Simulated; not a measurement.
# CH7AlN at 6 levels of theory: results, times and hardware

CH7AlN has 10 atoms, and is taken here with a charge of +1 and with spin multiplicity 1. A run at the CCSD(T)/def2-TZVPP level (202 basis functions) needed 31 s, on 2 threads of an Intel Xeon at 2.3 GHz. Every run below took under a minute.

Neighbour distances include: Al–N 1.94 Å, Al–C 1.90 Å, C–N 1.54 Å, Al–H 1.55 Å. No bond of normal length joins CH5AlN and H2, which come within 2.05 Å. Single points, computed with an electronic-structure code. Settings: def2-TZVPP (202 functions). Each run used 2 threads of an Intel Xeon at 2.3 GHz.

| Method | Energy (hartree) | Correlation energy (hartree) | HOMO–LUMO gap (eV) | Wall time | Notes |
| --- | --- | --- | --- | --- | --- |
| PBE-D4 | −338.98368 | – | – | 2.3 s |  |
| r²SCAN-D4 | −339.16317 | – | – | 3.5 s |  |
| B3LYP-D4 | −339.28663 | – | – | 3.0 s |  |
| PBE0-D4 | −339.01921 | – | 7.38 | 2.6 s |  |
| ωB97M-V | −339.17263 | – | – | 6.0 s |  |
| CCSD(T) | −338.61394 | −0.53735 | – | 31 s | 7 frozen orbitals |

With matching settings and hardware, r²SCAN-D4 took about 1.6 times as long as PBE-D4, ωB97M-V about 2.7 times and CCSD(T) about 14 times.

The CCSD(T) run was launched with `dft run in.yaml --threads 2 --pin off --events-out ev --progress --plain --max-ram 4352MiB`.

Times are wall-clock times, each measured once on a host shared with other jobs, which makes it rough. The program was a development build of December 2026, and later builds may differ in speed. Unless noted, its times include a search for a lower state from other starts. The results hold for the settings shown, and need not be converged.
